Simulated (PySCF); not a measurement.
# C8H7N at 2 levels of theory: results, times and hardware

C8H7N (SMILES C#Cc1ncccc1C) has 16 atoms, and is taken here as neutral and with spin multiplicity 1. An NMR calculation at the PBE0/pcSseg-1 level (188 basis functions) finished in 25 s in PySCF, on 1 thread of an Arm Neoverse V2.

Neighbour distances: C–N 1.32 to 1.33 Å, C–C 1.20 to 1.49 Å, C–H 1.05 to 1.09 Å. NMR calculations with field gradients, run with PySCF 2.14.0 (with in-house routines). Settings: pcSseg-1 (188 functions); density fitting. Each one ran with 1 thread of an Arm Neoverse V2.

| Method | Mean C shielding (ppm) | Mean H shielding (ppm) | HOMO–LUMO gap (eV) | Wall time |
| --- | --- | --- | --- | --- |
| OLYP | 74.6 | 26.90 | 3.84 | 35 s |
| PBE0 | 72.5 | 26.77 | 5.76 | 25 s |

No ratio is drawn from the two times, since the runs differ in settings.

Times are wall-clock times, each measured once on a shared host, where other jobs can slow it. Results belong to these settings; their convergence is not shown here.
